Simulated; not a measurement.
# Pd3Au: results and run times by method

Pd3Au has 4 atoms, and is taken here as neutral and with spin multiplicity 4, which need not be its ground state. A run at the MP2/def2-TZVP level (160 basis functions) took 69 s, on 2 threads of an AMD EPYC 7R13 (Zen 3), building on an earlier run. Every run below took under five minutes.

Neighbour distances: Pd–Au 2.73 to 2.83 Å, Pd–Pd 2.55 to 2.71 Å. Single points, run with an electronic-structure code. Settings: def2-TZVP (160 functions); unrestricted; no search from other starts; core potential; started from an earlier run. Each one ran with 2 threads of an AMD EPYC 7R13 (Zen 3).

| Method | Energy (hartree) | Correlation energy (hartree) | Wall time | Notes |
| --- | --- | --- | --- | --- |
| PBE-D4 | −519.62042 | – | 16 s |  |
| revPBE-D4 | −519.79327 | – | 19 s |  |
| r²SCAN-D4 | −519.69127 | – | 30 s |  |
| CAM-B3LYP-D4 | −519.29747 | – | 59 s |  |
| LC-ωPBE | −519.50051 | – | 51 s |  |
| PBE0-D4 | −519.44860 | – | 33 s |  |
| MP2 | −517.79020 | −1.85770 | 69 s | no frozen orbitals |

No ratio to PBE-D4 is drawn for the higher levels, because of a start from an earlier run.

The MP2 run was launched with `dft run in.yaml --threads 2 --pin off --events-out ev --progress --plain --max-ram 4352MiB`.

Times are wall-clock times, each measured once on a host shared with other jobs, which makes it rough. The program was a development build of December 2026, and later builds may differ in speed. Results belong to these settings; their convergence is not shown here.
